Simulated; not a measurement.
# Timings for TaSnS2: PBE and r²SCAN

The system is a crystal of composition TaSnS2. A relaxation of cell and atoms at the r²SCAN level (8 atoms, 6×6×1 k mesh) needed 39 s, on 1 thread of an Intel Xeon 6975P-C (Granite Rapids). Every run below took under five minutes.

Starting cell: 8 atoms, space group P6_3/mmc, edges of 3.268, 3.268 and 17.242 Å, angles of 90°, 90° and 60°, 19.94 Å³ per atom. Relaxation of cell and atoms, computed with an electronic-structure code. Further output: fields on a grid. Settings: plane waves to 500 eV with PAW; a 6×6×1 k mesh; no spin polarisation. r²SCAN took 39 s on 1 thread of an Intel Xeon 6975P-C (Granite Rapids). Result: relaxed volume 21.13 Å³/atom, no gap.

Starting cell: 8 atoms, space group P6_3/mmc, edges of 3.344, 3.344 and 17.781 Å, angles of 90°, 90° and 120°, 21.52 Å³ per atom. Relaxation of cell and atoms, run with an electronic-structure code. Settings: plane waves to 420 eV with PAW; a 12×12×2 k mesh; no spin polarisation. PBE took 3.4 min on 1 thread of an Intel Xeon at 2.5 GHz (Skylake/Cascade Lake). Result: relaxed volume 21.29 Å³/atom, no gap.

The r²SCAN run was launched with `dft run input.yaml --threads 1 --pin off --max-ram 2560MiB --backend cpu --events-out ev --progress --plain --runs-dir out`.

Times are wall-clock times, each measured once on a host shared with other jobs, which makes it rough. The program was a development build of December 2026, and later builds may differ in speed. The results hold for the settings shown, and need not be converged.
